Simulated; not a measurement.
# CH3BN at 12 levels of theory: results, times and hardware

CH3BN has 6 atoms, and is taken here as neutral and with spin multiplicity 2. A run at the CCSDT(Q)/cc-pVDZ level (57 basis functions) finished in 6.5 s, on one NVIDIA H100 GPU and 2 threads of an AMD EPYC 7R13 (Zen 3). Every run below took under a minute.

Neighbour distances: C–N 1.16 Å, C–H 1.09 Å, B–H 1.19 Å. No bond of normal length joins BH2 and CHN, which come within 1.82 Å. The geometry need not be a minimum. Single points, computed with an electronic-structure code. Settings: cc-pVDZ (57 functions).

| Method | Energy (hartree) | Correlation energy (hartree) | Dipole (D) | Wall time | Hardware | Notes |
| --- | --- | --- | --- | --- | --- | --- |
| PBE | −119.18317 | – | – | 0.91 s | 1 thread, AMD EPYC 7R13 (Zen 3) | unrestricted |
| revPBE | −119.32172 | – | – | 0.95 s | 1 thread, AMD EPYC 7R13 (Zen 3) | unrestricted |
| r²SCAN | −119.27472 | – | 3.75 | 2.2 s | 1 thread, AMD EPYC 7R13 (Zen 3) | unrestricted; also forces |
| HF | −118.61792 | – | – | 0.69 s | 1 thread, AMD EPYC 7R13 (Zen 3) | unrestricted |
| B3LYP | −119.35747 | – | – | 1.2 s | 1 thread, AMD EPYC 7R13 (Zen 3) | unrestricted |
| PBE0 | −119.19506 | – | 3.80 | 1.4 s | 1 thread, AMD EPYC 7R13 (Zen 3) | unrestricted; also forces |
| ωB97M-V | −119.29022 | – | 3.79 | 4.5 s | 1 thread, AMD EPYC 7R13 (Zen 3) | unrestricted; also forces |
| B2PLYP | −119.22674 | – | – | 1.4 s | 1 thread, AMD EPYC 7R13 (Zen 3) | 3 frozen orbitals; unrestricted |
| RPA@PBE | −119.19274 | −0.59720 | – | 2.0 s | 1 thread, AMD EPYC 7R13 (Zen 3) | 3 frozen orbitals; unrestricted |
| SC-NEVPT2(9,9) | −118.96406 | – | – | 5.5 s | 1 × NVIDIA H100 + 2 threads, AMD EPYC 7R13 (Zen 3) | frozen core; restricted open-shell |
| CCSD(T) | −119.01714 | −0.40171 | – | 11 s | 1 thread, AMD EPYC 7R13 (Zen 3) | 3 frozen orbitals; restricted open-shell; also forces |
| CCSDT(Q) | −119.01930 | −0.40138 | – | 6.5 s | 1 × NVIDIA H100 + 2 threads, AMD EPYC 7R13 (Zen 3) | 3 frozen orbitals; unrestricted |

No ratio to PBE is drawn for the higher levels, because of different hardware or settings or searches for a lower state.

The CCSDT(Q) run was launched with `dft run in.yaml --threads 2 --pin off --events-out ev --progress --plain --max-ram 16896MiB --backend cuda --devices 0, --max-vram 18GiB`.

Times are wall-clock times, each measured once on a host shared with other jobs, which makes it rough. Other jobs may have used the GPU too. The program was a development build of December 2026, and later builds may differ in speed. Unless noted, its times include a search for a lower state from other starts. The results hold for the settings shown, and need not be converged.
